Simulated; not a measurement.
# AsPH at 10 levels of theory: results, times and hardware

AsPH has 3 atoms, and is taken here with a charge of +1 and with spin multiplicity 1. A run at the CCSD(T)/def2-QZVPP level (189 basis functions) took 30 s, on 1 thread of an Arm Neoverse V1. Every run below took under five minutes.

Neighbour distances: As–P 2.11 Å, As–H 1.54 Å. Single points, run with an electronic-structure code. Settings: def2-QZVPP (189 functions). Hardware for each run: 1 thread of an Arm Neoverse V1.

| Method | Energy (hartree) | Correlation energy (hartree) | Wall time | Notes |
| --- | --- | --- | --- | --- |
| BLYP | −2577.60178 | – | 21 s | unrestricted |
| PBE | −2577.04602 | – | 19 s | unrestricted |
| B97M-V | −2577.02437 | – | 89 s | unrestricted |
| r²SCAN | −2577.48890 | – | 80 s | unrestricted |
| HF | −2575.24774 | – | 89 s | unrestricted |
| B3LYP | −2577.59338 | – | 29 s | unrestricted |
| PBE0 | −2577.12291 | – | 29 s | unrestricted |
| ωB97M-V | −2577.37948 | – | 84 s | unrestricted |
| B2PLYP | −2576.99650 | – | 72 s | 19 frozen orbitals; unrestricted |
| CCSD(T) | −2575.54929 | −0.31098 | 30 s | 19 frozen orbitals |

No ratio to PBE is drawn for the higher levels, because of different settings or searches for a lower state. ⟨S²⟩ of the unrestricted determinant reaches 1.15, against 0.00 for a pure spin state. The T1 diagnostic reaches 0.051, so coupled cluster is less dependable here than usual.

The CCSD(T) run was launched with `dft run in.yaml --threads 1 --pin off --events-out ev --progress --plain --max-ram 2393MiB`.

Each time is the wall time of a single run on a host shared with other jobs, which makes it rough. The times of the program are those of a development build of December 2026. Unless noted, its times include a search for a lower state from other starts. The results hold for the settings shown, and need not be converged.
